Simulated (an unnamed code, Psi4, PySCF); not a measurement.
What PBE cost for C2F6O

C2F6O (SMILES FC(F)(F)OC(F)(F)F) has 9 atoms, and is taken here as neutral and with spin multiplicity 1.

Neighbour distances: C–F 1.32 to 1.33 Å, C–O 1.37 Å. Single points, run with the unnamed code. Settings: def2-SVP (126 functions). Each one ran with 8 threads of an Arm Neoverse V2.

Method   Energy (hartree)  Correlation energy (hartree)  Wall time  Notes
BLYP     −749.85841        –                             0.70 s
PBE      −749.23156        –                             0.62 s
r²SCAN   −749.62456        –                             1.4 s
HF       −746.66377        –                             0.62 s
B3LYP    −749.93358        –                             0.87 s
PBE0-D4  −749.23294        –                             0.89 s
ωB97M-V  −749.77148        –                             3.3 s
B2PLYP   −749.36754        –                             1.4 s      9 frozen orbitals
MP2      −748.19218        −1.52841                      0.62 s     9 frozen orbitals
RPA@PBE  −748.78232        −2.20628                      1.2 s      9 frozen orbitals
CCSD(T)  −748.24207        −1.57830                      6.3 s      9 frozen orbitals

At the same numerical settings on the same kind of machine, B2PLYP took about as long as r²SCAN. No ratio to r²SCAN is drawn for the other higher levels, because of different settings or a very short run. MP2 gives 97 % of the correlation energy of CCSD(T).

Neighbour distances: C–F 1.32 to 1.33 Å, C–O 1.37 Å. Single points, computed with Psi4 1.11. Settings: def2-SVP (126 functions).

Method      Energy (hartree)  Correlation energy (hartree)  HOMO–LUMO gap (eV)  Dipole (D)  Notes
PBE         −749.23101        –                             11.63               0.10        also forces
r²SCAN      −749.62434        –                             12.74               0.08
HF          −746.66469        –                             25.90               0.04        also forces
B3LYP       −749.93339        –                             14.47               0.08
DSD-PBEP86  −748.69768        –                             –                   –           9 frozen orbitals; density fitting for correlation
MP2         −748.19211        −1.52743                      –                   –           9 frozen orbitals
MP3         −748.19179        −1.52710                      –                   –           9 frozen orbitals
CCSD        −748.21032        −1.54563                      –                   –           9 frozen orbitals

MP2 gives 99 % of the correlation energy of CCSD.

Neighbour distances: C–F 1.32 to 1.33 Å, C–O 1.37 Å. NMR calculations, computed with PySCF 2.14.0 (with in-house routines). Settings: pcSseg-2 (324 functions); density fitting. Each run used 1 thread of an Arm Neoverse V2.

Method   Mean C shielding (ppm)  HOMO–LUMO gap (eV)
KT3      52.8                    10.56
ωB97X-D  53.9                    17.76

At the same numerical settings on the same kind of machine, ωB97X-D took about as long as KT3.

The CCSD/def2-SVP run was launched with:
    python calc.py

Each time is the wall time of a single run on a host shared with other jobs, which makes it rough. The times of the unnamed code are those of a development build of December 2026. Unless noted, its times include a search for a lower state from other starts. Results belong to these settings; their convergence is not shown here.
